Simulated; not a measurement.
# What PBE and CCSDT(Q) cost for CH2Zr

CH2Zr has 4 atoms, and is taken here with a charge of +1 and with spin multiplicity 2. A run at the CCSDT(Q)/def2-TZVPP level (115 basis functions) needed 48 s, on one NVIDIA H100 GPU and 2 threads of an AMD EPYC 7R13 (Zen 3). Every run below took under a minute.

Neighbour distances: Zr–C 1.96 Å, C–H 1.09 Å. Single points, run with an electronic-structure code. Settings: core potential.

| Method | Basis | Energy (hartree) | Correlation energy (hartree) | Wall time | Hardware | Notes |
| --- | --- | --- | --- | --- | --- | --- |
| PBE | def2-TZVPP (115 functions) | −85.94726 | – | 16 s | 1 × NVIDIA H100 + 2 threads, AMD EPYC 7R13 (Zen 3) | unrestricted |
| r²SCAN | def2-TZVPP (115 functions) | −85.98511 | – | 16 s | 1 × NVIDIA H100 + 2 threads, AMD EPYC 7R13 (Zen 3) | unrestricted |
| HF | def2-TZVPP (115 functions) | −85.24482 | – | 23 s | 1 thread, AMD EPYC 7R13 (Zen 3) | unrestricted |
| B3LYP | def2-TZVPP (115 functions) | −86.00750 | – | 11 s | 1 × NVIDIA H100 + 2 threads, AMD EPYC 7R13 (Zen 3) | unrestricted |
| PBE0 | def2-TZVPP (115 functions) | −85.92570 | – | 11 s | 1 × NVIDIA H100 + 2 threads, AMD EPYC 7R13 (Zen 3) | unrestricted |
| ωB97M-V | def2-TZVPP (115 functions) | −85.87671 | – | 10 s | 1 × NVIDIA H100 + 2 threads, AMD EPYC 7R13 (Zen 3) | unrestricted |
| B2PLYP | def2-TZVPP (115 functions) | −85.79432 | – | 11 s | 1 × NVIDIA H100 + 2 threads, AMD EPYC 7R13 (Zen 3) | 5 frozen orbitals; unrestricted |
| MP2 | def2-mTZVP (58 functions) | −85.40429 | −0.18923 | 3.2 s | 1 thread, Arm Neoverse V1 | 5 frozen orbitals; restricted open-shell |
| RPA@PBE | def2-TZVPP (115 functions) | −85.63671 | −0.43125 | 13 s | 1 × NVIDIA H100 + 2 threads, AMD EPYC 7R13 (Zen 3) | 5 frozen orbitals; unrestricted |
| MRCISD+Q(9,9) | def2-SVP (55 functions) | −85.40278 | – | 28 s | 1 thread, Arm Neoverse V1 | frozen core; restricted open-shell |
| CCSD(T) | def2-TZVPP (115 functions) | −85.49830 | −0.25348 | 34 s | 1 × NVIDIA H100 + 2 threads, AMD EPYC 7R13 (Zen 3) | 5 frozen orbitals; unrestricted |
| CCSDT(Q) | def2-TZVPP (115 functions) | −85.50097 | −0.27253 | 48 s | 1 × NVIDIA H100 + 2 threads, AMD EPYC 7R13 (Zen 3) | 5 frozen orbitals; restricted open-shell |

No ratio to PBE/def2-TZVPP is drawn for the higher levels, because of different hardware or settings or searches for a lower state. ⟨S²⟩ of the unrestricted determinant reaches 1.32, against 0.75 for a pure spin state. The T1 diagnostic reaches 0.094, so coupled cluster is less dependable here than usual. A busy host probably lengthened several of these runs.

The CCSDT(Q)/def2-TZVPP run was launched with `dft run in.yaml --threads 2 --pin off --events-out ev --progress --plain --max-ram 24576MiB --backend cuda --devices 0, --max-vram 18GiB`.

Each time is the wall time of a single run on a host shared with other jobs, which makes it rough. Other jobs may have used the GPU too. The program was a development build of December 2026, and later builds may differ in speed. Unless noted, its times include a search for a lower state from other starts. Results belong to these settings; their convergence is not shown here.
